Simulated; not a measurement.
# Timings for CH3AlClI: PBE, CCSD(T) and more

CH3AlClI (SMILES [CH3][Al]([Cl])[I]) has 7 atoms, and is taken here as neutral and with spin multiplicity 1. A run at the CCSD(T)/def2-SVP level (91 basis functions) took 29 s, on 1 thread of an Arm Neoverse V1. Every run below took under a minute.

Neighbour distances: Al–I 2.47 Å, Al–Cl 2.09 Å, Al–C 1.93 Å, C–H 1.09 Å. Single points, computed with an electronic-structure code. Settings: def2-SVP (91 functions); core potential. Each one ran with 1 thread of an Arm Neoverse V1.

| Method | Energy (hartree) | Correlation energy (hartree) | HOMO–LUMO gap (eV) | Wall time | Notes |
| --- | --- | --- | --- | --- | --- |
| BLYP | −1040.03837 | – | 4.65 | 8.4 s |  |
| PBE | −1039.73170 | – | 4.71 | 8.1 s |  |
| r²SCAN | −1040.17174 | – | 5.31 | 18 s |  |
| HF | −1037.58831 | – | 12.01 | 3.6 s |  |
| B3LYP | −1040.26227 | – | 6.15 | 11 s |  |
| CAM-B3LYP | −1040.12435 | – | 8.80 | 13 s |  |
| PBE0 | −1039.83366 | – | 6.60 | 11 s |  |
| B2PLYP | −1039.53517 | – | – | 16 s | 15 frozen orbitals |
| MP2 | −1038.03935 | −0.45104 | – | 4.5 s | 15 frozen orbitals |
| CCSD(T) | −1038.09028 | −0.50197 | – | 29 s | 15 frozen orbitals |

On like hardware and at like settings, PBE0 took about 1.3 times as long as PBE, B2PLYP about 2.0 times and MP2 about 0.56 times. A ratio under one can come from fewer iterations or a quieter host. No ratio to PBE is drawn for CCSD(T), since the runs differ in settings. MP2 gives 90 % of the correlation energy of CCSD(T).

The CCSD(T) run was launched with `dft run in.yaml --threads 1 --pin off --max-ram 2610MiB --events-out events.jsonl --progress --plain --runs-dir runs`.

Times are wall-clock times, each measured once on a host shared with other jobs, which makes it rough. The times of the program are those of a development build of December 2026. Unless noted, its times include a search for a lower state from other starts. The results hold for the settings shown, and need not be converged.
